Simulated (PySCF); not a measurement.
# C7H11Nd: results and run times by method

C7H11Nd has 19 atoms, and is taken here as neutral and with spin multiplicity 1. A run at the ωB97X level (186 basis functions) took 20 s in PySCF, on 4 threads of an Arm Neoverse V2, building on an earlier run. Every run below took under a minute.

Neighbour distances: Nd–C 2.46 to 2.78 Å, C–C 1.41 to 1.42 Å, C–H 1.09 to 1.11 Å. Single points with forces, run with PySCF 2.14.0. Settings: Nd lcecp-1-SVP with ECP49, C def2-SVP, H def2-SVP (186 functions); density fitting; 3 f electrons in the core, outside the multiplicity; started from an earlier run. Each run used 4 threads of an Arm Neoverse V2.
- PBE: 15 s; energy −306.72086 hartree, HOMO–LUMO gap 2.11 eV, dipole 0.69 D
- ωB97X: 20 s; energy −307.00877 hartree, HOMO–LUMO gap 8.24 eV, dipole 0.79 D

No cost ratio is given, because of a start from an earlier run.

The ωB97X run was launched with `OMP_NUM_THREADS=4 python run.py`.

Times are wall-clock times, each measured once on a shared host, where other jobs can slow it. Results belong to these settings; their convergence is not shown here.
